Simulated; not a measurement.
Timings for PtPd2S6: PBE, r²SCAN and more

The system is a crystal of composition PtPd2S6. A run at the r²SCAN level (9 atoms, 6×6×6 k mesh) needed 3.0 min, on 1 thread of an Intel Xeon 6975P-C (Granite Rapids). Every run below took under five minutes.

Cell: 9 atoms, space group R-3, edges of 7.224 Å, angles of 50.6°, 23.03 Å³ per atom. Single points, computed with an electronic-structure code. Settings: a 6×6×6 k mesh; no spin polarisation. Each one ran with 1 thread of an Intel Xeon 6975P-C (Granite Rapids).

Method  Basis        Gap (eV)  Pressure (GPa)  Largest force (eV/Å)  Wall time  Notes
LDA     PAW, 420 eV  0.93      −5.7            0.600                 2.2 min    also forces, stress, bands on a path, DOS, Bader charges, populations and fields on a grid
PBE     PAW, 420 eV  1.03      –               –                     18 s       started from an earlier run; also analysis of states
r²SCAN  PAW, 500 eV  1.18      −1.8            0.062                 3.0 min    also forces, stress, bands on a path, DOS, Bader charges, populations and fields on a grid

No ratio to PBE is drawn for r²SCAN, since the runs differ in settings.

The r²SCAN run was launched with:
    dft run input.yaml --threads 1 --pin off --max-ram 2560MiB --backend cpu --events-out ev --progress --plain --runs-dir out

Times are wall-clock times, each measured once on a shared host, where other jobs can slow it. The program was a development build of December 2026, and later builds may differ in speed. Gaps are read on the k mesh, which can miss the band edges. The results hold for the settings shown, and need not be converged.
